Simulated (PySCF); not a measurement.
# C5H9BO3: results and run times by method

C5H9BO3 (SMILES CCOC1=CO[BH2-][O+]=C1) has 18 atoms, and is taken here as neutral and with spin multiplicity 1. An NMR calculation at the PBE0/pcSseg-1 level (198 basis functions) took 92 s in PySCF, on 1 thread of an Intel Xeon at 2.5 GHz.

Neighbour distances include: C–O 1.27 to 1.41 Å, B–O 1.52 to 1.54 Å, C–C 1.40 to 1.51 Å, C–H 1.10 to 1.11 Å. NMR calculations, computed with PySCF 2.14.0 (with in-house routines). Settings: pcSseg-1 (198 functions); density fitting. Hardware for each run: 1 thread of an Intel Xeon at 2.5 GHz.

| Method | Mean C shielding (ppm) | Mean H shielding (ppm) | HOMO–LUMO gap (eV) | Wall time | Notes |
| --- | --- | --- | --- | --- | --- |
| PBE0 | 68.9 | 27.48 | 4.29 | 92 s | continuum solvent, chloroform |
| WP04 | 56.4 | 28.04 | 3.31 | 80 s |  |

No ratio is drawn from the two times, since the runs differ in settings.

Each time is the wall time of a single run on a host shared with other jobs, which makes it rough. Results belong to these settings; their convergence is not shown here.
